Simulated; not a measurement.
# How long does HSE06 take for HfTa23O59?

The system is a supercell of composition HfTa23O59 with a charge of +1 per cell. A run at the HSE06 level (83 atoms, 1×1×1 k mesh) needed 22 s, on one NVIDIA H100 GPU and 4 threads of an AMD EPYC 7R13 (Zen 3), building on an earlier run. Every run below took under a minute.

Cell: 83 atoms, edges of 13.272, 13.272 and 10.709 Å, angles of 90°, 90° and 50.9°, 17.63 Å³ per atom. Single points with forces, computed with an electronic-structure code. Settings: no spin polarisation. Each one ran with one NVIDIA H100 GPU and 4 threads of an AMD EPYC 7R13 (Zen 3).
- PBEsol (plane waves to 420 eV with PAW (an earlier set); 2×2×2 shifted mesh; started from an earlier run; also populations and analysis of states): 12 s; gap 3.17 eV, largest force 0.124 eV/Å
- r²SCAN (plane waves to 500 eV with PAW (an earlier set); 1×1×1 mesh): 4.8 s; gap 3.61 eV, largest force 0.161 eV/Å
- HSE06 (plane waves to 420 eV with PAW (an earlier set); 1×1×1 mesh; started from an earlier run; also populations and analysis of states): 22 s; gap 4.65 eV, largest force 0.318 eV/Å

No ratio to PBEsol is drawn for r²SCAN or HSE06, since the runs differ in settings.

Each time is the wall time of a single run on a host shared with other jobs, which makes it rough. Other jobs may have used the GPU too. The times of the program are those of a development build of December 2026. Gaps lie between the cell's highest filled and lowest empty level on the k mesh. Results belong to these settings; their convergence is not shown here.
